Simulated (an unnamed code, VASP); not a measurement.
# The cost of calculations on Li31AlCl32

The system is a supercell of composition Li31AlCl32 with a charge of +2 per cell. A run at the HSE06 level (64 atoms, 1×1×1 shifted k mesh) finished in 2.9 min in the unnamed code, on 7 threads of an Arm Neoverse V2.

Cell: 64 atoms, edges of 10.133 Å, angles of 90°, 16.26 Å³ per atom. Single point with forces, populations and analysis of states, computed with the unnamed code. Settings: plane waves to 420 eV with PAW; a 1×1×1 shifted k mesh; no spin polarisation; symmetry off. HSE06 took 2.9 min on 7 threads of an Arm Neoverse V2. Result: gap 6.42 eV, largest force 0.049 eV/Å.

The cell is the same as above. Single point with forces and stress, computed with VASP 6.6.1. Settings: plane waves to 650 eV with PAW (Al, Cl, Li_sv); a 1×1×1 shifted k mesh; no spin polarisation; symmetry off; PBEsol. Result: largest force 0.027 eV/Å.

The HSE06 run was launched with `dft run in.yaml --threads 7 --pin off --max-ram 13300MiB --runs-dir r --events-out ev --progress --plain`.

Times are wall-clock times, each measured once on a host shared with other jobs, which makes it rough. The unnamed code was a development build of December 2026, and later builds may differ in speed. Gaps lie between the cell's highest filled and lowest empty level on the k mesh. Results belong to these settings; their convergence is not shown here.
